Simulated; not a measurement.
# C2H4CuNO: results and run times by method

C2H4CuNO has 9 atoms, and is taken here with a charge of −1 and with spin multiplicity 2. A run at the PBE0-D4/def2-TZVPD level (235 basis functions) needed 27 s, on 4 threads of an Arm Neoverse V1, building on an earlier run. Every run below took under a minute.

Neighbour distances include: Cu–O 1.78 Å, Cu–C 1.80 Å, C–N 1.17 to 1.40 Å, O–H 0.96 Å. Single points, computed with an electronic-structure code. Settings: def2-TZVPD (235 functions); unrestricted; no search from other starts; started from an earlier run. Each run used 4 threads of an Arm Neoverse V1.

| Method | Energy (hartree) | Wall time |
| --- | --- | --- |
| PBE-D4 | −1848.73071 | 13 s |
| r²SCAN-D4 | −1849.07842 | 35 s |
| PBE0-D4 | −1848.71103 | 27 s |

No ratio to PBE-D4 is drawn for r²SCAN-D4 or PBE0-D4, because of a start from an earlier run. The highest filled level lies above zero in at least one run, where the extra charge is then held only by the finite basis.

The PBE0-D4 run was launched with `dft run in.yaml --threads 4 --pin off --events-out ev --progress --plain --max-ram 3916MiB`.

Times are wall-clock times, each measured once on a shared host, where other jobs can slow it. The times of the program are those of a development build of December 2026. Results belong to these settings; their convergence is not shown here.
